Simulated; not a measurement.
# What HF and r²SCAN cost for CH2GeKLiO

CH2GeKLiO has 7 atoms, and is taken here as neutral and with spin multiplicity 1. A run at the r²SCAN-D4/def2-SVP level (103 basis functions) needed 3.3 s, on 2 threads of an Arm Neoverse V1. Every run below took under ten seconds.

Neighbour distances include: K–Ge 3.16 Å, Ge–O 2.06 Å, Ge–C 1.97 Å, Li–Ge 2.48 Å. Single points, computed with an electronic-structure code. Each run used 2 threads of an Arm Neoverse V1.
- r²SCAN-D4 (def2-SVP, 103 functions; no search from other starts): 3.3 s; energy −2798.44015 hartree
- HF (STO-3G, 48 functions): 0.40 s; energy −2764.58484 hartree

No cost ratio is given, since the runs differ in settings.

The r²SCAN-D4/def2-SVP run was launched with `dft run input.yaml --threads 2 --pin off --max-ram 4350MiB --events-out events.jsonl --progress --plain --runs-dir runs`.

Each time is the wall time of a single run on a shared host, where other jobs can slow it. The times of the program are those of a development build of December 2026. Unless noted, its times include a search for a lower state from other starts. The results hold for the settings shown, and need not be converged.
